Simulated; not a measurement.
What PBE and r²SCAN cost for Sc3Nb

The system is a crystal of composition Sc3Nb. A relaxation of cell and atoms at the r²SCAN level (8 atoms, 8×8×8 k mesh) needed 3.1 min, on 1 thread of an Arm Neoverse V2. Every run below took under five minutes.

Starting cell: 8 atoms, space group Pm-3n, edges of 5.652 Å, angles of 90°, 22.57 Å³ per atom. Relaxations of cell and atoms, run with an electronic-structure code. Settings: an 8×8×8 k mesh; no spin polarisation.

Method  Basis        Relaxed volume (Å³/atom)  Gap (eV)  Wall time  Hardware
PBE     PAW, 420 eV  22.45                     none      52 s       1 thread, Intel Xeon 6975P-C (Granite Rapids)
r²SCAN  PAW, 500 eV  22.51                     none      3.1 min    1 thread, Arm Neoverse V2

No cost ratio is given, since the runs differ in hardware and settings.

The r²SCAN run was launched with:
    dft run input.yaml --threads 1 --pin off --max-ram 3072MiB --backend cpu --events-out ev --progress --plain --runs-dir out

Each time is the wall time of a single run on a shared host, where other jobs can slow it. The program was a development build of December 2026, and later builds may differ in speed. The results hold for the settings shown, and need not be converged.
